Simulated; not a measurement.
# The cost of calculations on TiN2H4Br2

TiN2H4Br2 has 9 atoms, and is taken here with a charge of −1 and with spin multiplicity 2. A run at the PBE0/def2-SVPD level (188 basis functions) finished in 9.9 s, on 2 threads of an Intel Xeon Gold 6455B (Sapphire Rapids).

Neighbour distances: Ti–Br 2.37 Å, Ti–N 1.83 to 1.84 Å, N–H 1.02 Å. Single point, run with an electronic-structure code. Settings: def2-SVPD (188 functions); unrestricted; no search from other starts. PBE0 took 9.9 s on 2 threads of an Intel Xeon Gold 6455B (Sapphire Rapids). Result: energy −6108.22097 hartree.

Another geometry was used too. Neighbour distances: Ti–Br 2.32 to 2.37 Å, Ti–N 1.79 to 1.82 Å, N–H 0.99 to 1.03 Å. The geometry need not be a minimum. Single point, computed with an electronic-structure code. Settings: cc-pVTZ-DK (270 functions); unrestricted. ωB97X-V took 2.5 min on 4 threads of an Arm Neoverse V1. Result: energy −6178.07765 hartree.

The PBE0/def2-SVPD run was launched with `dft run input.yaml --threads 2 --pin off --max-ram 6090MiB --events-out events.jsonl --progress --plain --runs-dir runs`.

Each time is the wall time of a single run on a shared host, where other jobs can slow it. The times of the program are those of a development build of December 2026. Unless noted, its times include a search for a lower state from other starts. Results belong to these settings; their convergence is not shown here.
